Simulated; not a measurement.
# Timings for TiH3O3Cl: r²SCAN and PBE0

TiH3O3Cl has 8 atoms, and is taken here as neutral and with spin multiplicity 3, which need not be its ground state. A run at the PBE0/def2-TZVPD level (241 basis functions) needed 44 s, on 2 threads of an Intel Xeon 6975P-C (Granite Rapids). Every run below took under a minute.

Neighbour distances: Ti–Cl 2.22 Å, Ti–O 1.76 to 1.77 Å, O–H 0.96 Å. Single point, computed with an electronic-structure code. Settings: def2-TZVPD (241 functions); unrestricted. PBE0 took 44 s on 2 threads of an Intel Xeon 6975P-C (Granite Rapids). Result: energy −1536.72353 hartree.

Another geometry was used too. Neighbour distances: Ti–Cl 2.23 Å, Ti–O 1.78 Å, O–H 0.96 to 0.97 Å. Single point, run with an electronic-structure code. Settings: def2-SVP (106 functions); unrestricted; no search from other starts. r²SCAN-D4 took 3.6 s on 2 threads of an Intel Xeon 6975P-C (Granite Rapids). Result: energy −1536.62418 hartree.

The PBE0/def2-TZVPD run was launched with `dft run input.yaml --threads 2 --pin off --max-ram 5220MiB --events-out events.jsonl --progress --plain --runs-dir runs`.

Times are wall-clock times, each measured once on a shared host, where other jobs can slow it. The times of the program are those of a development build of December 2026. Unless noted, its times include a search for a lower state from other starts. The results hold for the settings shown, and need not be converged.
